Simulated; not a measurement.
# How long does CCSD(T) take for CH2NaO?

CH2NaO has 5 atoms, and is taken here with a charge of −1 and with spin multiplicity 1. A run at the CCSD(T)/def2-TZVPPD level (146 basis functions) needed 32 s, on 2 threads of an Intel Xeon Platinum 8259CL (Cascade Lake). Every run below took under a minute.

Neighbour distances: C–O 1.21 Å, C–H 1.11 Å. No bond of normal length joins CH2O and Na, which come within 3.53 Å. Single points, computed with an electronic-structure code. Settings: def2-TZVPPD (146 functions). Each run used 2 threads of an Intel Xeon Platinum 8259CL (Cascade Lake).
- PBE-D4: 3.1 s; energy −276.61980 hartree
- r²SCAN-D4: 4.3 s; energy −276.75999 hartree
- B3LYP-D4: 3.4 s; energy −276.88366 hartree
- PBE0-D4: 3.1 s; energy −276.62635 hartree, HOMO–LUMO gap 1.61 eV
- ωB97M-V: 11 s; energy −276.78920 hartree
- CCSD(T) (3 frozen orbitals): 32 s; energy −276.38702 hartree, correlation energy −0.62518 hartree

With matching settings and hardware, r²SCAN-D4 took about 1.4 times as long as PBE-D4, ωB97M-V about 3.5 times and CCSD(T) about 10 times. The highest filled level lies above zero in at least one run, where the extra charge is then held only by the finite basis.

The CCSD(T) run was launched with `dft run in.yaml --threads 2 --pin off --events-out ev --progress --plain --max-ram 4352MiB`.

Times are wall-clock times, each measured once on a shared host, where other jobs can slow it. The program was a development build of December 2026, and later builds may differ in speed. Unless noted, its times include a search for a lower state from other starts. The results hold for the settings shown, and need not be converged.
